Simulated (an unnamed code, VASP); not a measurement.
# How long does r²SCAN take for LaOF?

The system is a crystal of composition LaOF. A relaxation of cell and atoms at the r²SCAN+rVV10 level (6 atoms, 12×12×4 k mesh) took 58 s in the unnamed code, on 2 threads of an Arm Neoverse V2.

Starting cell: 6 atoms, space group P6_3/mmc, edges of 3.877, 3.877 and 6.042 Å, angles of 90°, 90° and 120°, 13.11 Å³ per atom. Relaxation of cell and atoms, run with the unnamed code. Settings: plane waves to 500 eV with PAW; a 12×12×4 k mesh; no spin polarisation. r²SCAN+rVV10 took 58 s on 2 threads of an Arm Neoverse V2. Result: relaxed volume 13.32 Å³/atom, gap 0.15 eV.

The cell is the same as at the start above. Single point with forces and stress, computed with VASP 6.6.1. Settings: plane waves to 600 eV with PAW (F, La, O); a 9×9×2 k mesh; no spin polarisation. PBEsol result: no gap, pressure −0.3 GPa.

The r²SCAN+rVV10 run was launched with `dft run input.yaml --threads 2 --pin off --max-ram 2211MiB --backend cpu --events-out ev --progress --plain --runs-dir out`.

Times are wall-clock times, each measured once on a host shared with other jobs, which makes it rough. The unnamed code was a development build of December 2026, and later builds may differ in speed. Gaps are read on the k mesh, which can miss the band edges. The 9×9×2 mesh is coarse, and a denser one would cost more. Results belong to these settings; their convergence is not shown here.
